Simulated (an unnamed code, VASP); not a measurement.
# Timings for ZrSnTe3: r²SCAN

The system is a crystal of composition ZrSnTe3. A relaxation of cell and atoms at the r²SCAN+rVV10 level (5 atoms, 4×4×4 k mesh) needed 36 s in the unnamed code, on 2 threads of an Arm Neoverse V2.

Starting cell: 5 atoms, space group Pm-3m, edges of 5.470 Å, angles of 90°, 32.73 Å³ per atom. Relaxation of cell and atoms, run with the unnamed code. Further output: fields on a grid. Settings: plane waves to 500 eV with PAW; a 4×4×4 k mesh; no spin polarisation. r²SCAN+rVV10 took 36 s on 2 threads of an Arm Neoverse V2. Result: relaxed volume 33.44 Å³/atom, no gap.

Another cell: 5 atoms, space group Pm-3m, edges of 5.602 Å, angles of 90°, 35.16 Å³ per atom. Single point, run with VASP 6.6.1. Settings: plane waves to 500 eV with PAW (Sn_d, Te, Zr_sv); a 4×4×4 k mesh; no spin polarisation; PBE with 1 MPI rank on an Intel Xeon Platinum 8559C (Emerald Rapids). Result: no gap, pressure 0.1 GPa.

The r²SCAN+rVV10 run was launched with `dft run input.yaml --threads 2 --pin off --max-ram 2211MiB --backend cpu --events-out ev --progress --plain --runs-dir out`.

Each time is the wall time of a single run on a shared host, where other jobs can slow it. The times of the unnamed code are those of a development build of December 2026. The results hold for the settings shown, and need not be converged.
